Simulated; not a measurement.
# InSi2HF2 at 3 levels of theory: results, times and hardware

InSi2HF2 has 6 atoms, and is taken here with a charge of +1 and with spin multiplicity 2. A run at the CCSD(T)/def2-SVP level (95 basis functions) took 25 s, on 2 threads of an Intel Xeon Platinum 8259CL (Cascade Lake). Every run below took under a minute.

Neighbour distances: In–F 2.34 Å, Si–Si 2.35 Å, Si–F 1.61 to 1.79 Å, Si–H 1.49 Å. Single points, computed with an electronic-structure code. Settings: unrestricted; core potential. Each run used 2 threads of an Intel Xeon Platinum 8259CL (Cascade Lake).

| Method | Basis | Energy (hartree) | Correlation energy (hartree) | Wall time | Notes |
| --- | --- | --- | --- | --- | --- |
| MP2 | def2-TZVPP (210 functions) | −967.44960 | −0.94343 | 15 s | 16 frozen orbitals |
| CCSD(T) | def2-SVP (95 functions) | −966.66966 | −0.63410 | 25 s | 16 frozen orbitals |

No cost ratio is given, since the runs differ in settings.

Another geometry was used too. Neighbour distances: In–F 2.42 Å, Si–Si 2.26 Å, Si–F 1.61 to 1.88 Å, Si–H 1.47 Å. Single point, computed with an electronic-structure code. Settings: def2-SVP (95 functions); unrestricted; no search from other starts; core potential. r²SCAN-D4 took 4.5 s on 2 threads of an Intel Xeon Platinum 8259CL (Cascade Lake). Result: energy −968.79681 hartree.

The CCSD(T)/def2-SVP run was launched with `dft run input.yaml --threads 2 --pin off --max-ram 4350MiB --events-out events.jsonl --progress --plain --runs-dir runs`.

Each time is the wall time of a single run on a shared host, where other jobs can slow it. The times of the program are those of a development build of December 2026. Unless noted, its times include a search for a lower state from other starts. The results hold for the settings shown, and need not be converged.
